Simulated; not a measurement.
What BLYP and CCSD(T) cost for Si3H6O2

Si3H6O2 (SMILES [SiH3]O[Si]O[SiH3]) has 11 atoms, and is taken here as neutral and with spin multiplicity 1. A run at the CCSD(T)/def2-TZVPP level (272 basis functions) finished in 1.7 min, on 4 threads of an Intel Xeon Platinum 8488C (Sapphire Rapids). Every run below took under five minutes.

Neighbour distances: Si–O 1.64 Å, Si–H 1.48 to 1.49 Å. Single points, run with an electronic-structure code. Each one ran with 4 threads of an Intel Xeon Platinum 8488C (Sapphire Rapids).

Method      Basis                       Energy (hartree)  Correlation energy (hartree)  HOMO–LUMO gap (eV)  Dipole (D)  Wall time  Notes
BLYP-D4     def2-TZVPP (272 functions)  −1022.75718       –                             3.73                –           1.8 s
revPBE-D4   def2-TZVPP (272 functions)  −1022.54834       –                             3.72                –           1.6 s
B97M-V      def2-TZVPP (272 functions)  −1022.50131       –                             4.14                –           5.5 s
r²SCAN-D4   def2-TZVPP (272 functions)  −1022.61341       –                             4.02                0.16        3.4 s      also forces
HSE06-D4    def2-TZVPP (272 functions)  −1022.21141       –                             4.89                –           2.8 s
PBE0-D4     def2-TZVPP (272 functions)  −1022.23866       –                             5.67                –           2.7 s
r²SCAN0-D4  def2-TZVPP (272 functions)  −1022.58076       –                             5.86                –           3.8 s
B2PLYP      def2-TZVPP (272 functions)  −1022.31646       –                             –                   –           4.9 s      17 frozen orbitals
MP2         def2-QZVPP (504 functions)  −1021.19528       −0.87833                      –                   –           24 s       17 frozen orbitals
RPA@PBE     def2-TZVPP (272 functions)  −1021.59322       −1.38964                      –                   –           4.2 s      17 frozen orbitals
CCSD(T)     def2-TZVPP (272 functions)  −1021.17634       −0.89564                      –                   –           1.7 min    17 frozen orbitals

With matching settings and hardware, B2PLYP/def2-TZVPP took about 2.7 times as long as BLYP-D4/def2-TZVPP, RPA@PBE/def2-TZVPP about 2.3 times and CCSD(T)/def2-TZVPP about 57 times. No ratio to BLYP-D4/def2-TZVPP is drawn for r²SCAN-D4/def2-TZVPP or MP2/def2-QZVPP, since the runs differ in settings.

The CCSD(T)/def2-TZVPP run was launched with:
    dft run in.yaml --threads 4 --pin off --events-out ev --progress --plain --max-ram 10444MiB

Each time is the wall time of a single run on a shared host, where other jobs can slow it. The program was a development build of December 2026, and later builds may differ in speed. Unless noted, its times include a search for a lower state from other starts. The results hold for the settings shown, and need not be converged.
